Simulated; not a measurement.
Timings for Si3H3Br: MP2 and CCSD(T)

Si3H3Br (SMILES [SiH2]1[Si-]2[Br+][SiH]12) has 7 atoms, and is taken here as neutral and with spin multiplicity 1. A run at the CCSD(T)/def2-SVP level (101 basis functions) needed 24 s, on 1 thread of an AMD EPYC (Zen 3). Every run below took under a minute.

Neighbour distances: Si–Br 2.40 to 2.74 Å, Si–Si 2.28 to 2.51 Å, Si–H 1.50 Å. Single points, run with an electronic-structure code. Hardware for each run: 1 thread of an AMD EPYC (Zen 3).

Method   Basis                       Energy (hartree)  Correlation energy (hartree)  Wall time  Notes
MP2      def2-TZVPP (216 functions)  −3441.55337       −0.61835                      28 s       24 frozen orbitals
CCSD(T)  def2-SVP (101 functions)    −3440.88321       −0.56827                      24 s       24 frozen orbitals

No ratio is drawn from the two times, since the runs differ in settings.

The CCSD(T)/def2-SVP run was launched with:
    dft run input.yaml --threads 1 --pin off --max-ram 2610MiB --events-out events.jsonl --progress --plain --runs-dir runs

Times are wall-clock times, each measured once on a host shared with other jobs, which makes it rough. The program was a development build of December 2026, and later builds may differ in speed. Unless noted, its times include a search for a lower state from other starts. Results belong to these settings; their convergence is not shown here.
